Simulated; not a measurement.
# C2H5OSi: results and run times by method

C2H5OSi has 9 atoms, and is taken here with a charge of +1 and with spin multiplicity 1. A run at the CCSD(T)/def2-TZVPP level (205 basis functions) took 63 s, on 2 threads of an Arm Neoverse V2.

Neighbour distances include: Si–O 1.59 Å, Si–C 2.23 to 2.28 Å, C–C 1.21 Å, Si–H 1.47 Å. Single points, run with an electronic-structure code. Settings: def2-TZVPP (205 functions). Each run used 2 threads of an Arm Neoverse V2.

| Method | Energy (hartree) | Correlation energy (hartree) | HOMO–LUMO gap (eV) | Wall time | Notes |
| --- | --- | --- | --- | --- | --- |
| PBE-D4 | −443.35537 | – | – | 2.2 s |  |
| r²SCAN-D4 | −443.57804 | – | – | 4.1 s |  |
| B3LYP-D4 | −443.72399 | – | – | 2.9 s |  |
| PBE0-D4 | −443.38967 | – | 8.17 | 2.9 s |  |
| ωB97M-V | −443.61099 | – | – | 8.0 s |  |
| CCSD(T) | −442.94472 | −0.71412 | – | 63 s | 8 frozen orbitals |

On like hardware and at like settings, r²SCAN-D4 took about 1.9 times as long as PBE-D4, ωB97M-V about 3.7 times and CCSD(T) about 29 times.

The CCSD(T) run was launched with `dft run in.yaml --threads 2 --pin off --events-out ev --progress --plain --max-ram 4352MiB`.

Each time is the wall time of a single run on a shared host, where other jobs can slow it. The times of the program are those of a development build of December 2026. Unless noted, its times include a search for a lower state from other starts. Results belong to these settings; their convergence is not shown here.
